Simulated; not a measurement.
# SiHSeOF at 3 levels of theory: results, times and hardware

SiHSeOF (SMILES O=[Si](F)[SeH]) has 5 atoms, and is taken here as neutral and with spin multiplicity 1. A run at the CCSD(T)/def2-TZVP level (153 basis functions) needed 1.9 min, on 1 thread of an Intel Xeon at 2.5 GHz (Skylake/Cascade Lake). Every run below took under five minutes.

Neighbour distances: Si–Se 2.23 Å, Si–F 1.61 Å, Si–O 1.53 Å, Se–H 1.47 Å. Single points, computed with an electronic-structure code. Each one ran with 1 thread of an Intel Xeon at 2.5 GHz (Skylake/Cascade Lake).

| Method | Basis | Energy (hartree) | Correlation energy (hartree) | HOMO–LUMO gap (eV) | Dipole (D) | Wall time | Notes |
| --- | --- | --- | --- | --- | --- | --- | --- |
| PBE0 | def2-TZVPD (189 functions) | −2866.32878 | – | 6.52 | 3.60 | 22 s | also forces |
| CCSD(T) | def2-TZVP (153 functions) | −2864.75102 | −0.90323 | – | – | 1.9 min | 16 frozen orbitals |

No ratio is drawn from the two times, since the runs differ in settings.

Another geometry was used too. Neighbour distances: Si–Se 2.22 Å, Si–F 1.59 Å, Si–O 1.50 Å, Se–H 1.44 Å. Single point, run with an electronic-structure code. Settings: def2-SVP (83 functions); no search from other starts. r²SCAN-D4 took 3.9 s on 1 thread of an Intel Xeon at 2.5 GHz (Skylake/Cascade Lake). Result: energy −2866.17141 hartree.

The CCSD(T)/def2-TZVP run was launched with `dft run input.yaml --threads 1 --pin off --max-ram 2610MiB --events-out events.jsonl --progress --plain --runs-dir runs`.

Times are wall-clock times, each measured once on a host shared with other jobs, which makes it rough. The times of the program are those of a development build of December 2026. Unless noted, its times include a search for a lower state from other starts. The results hold for the settings shown, and need not be converged.
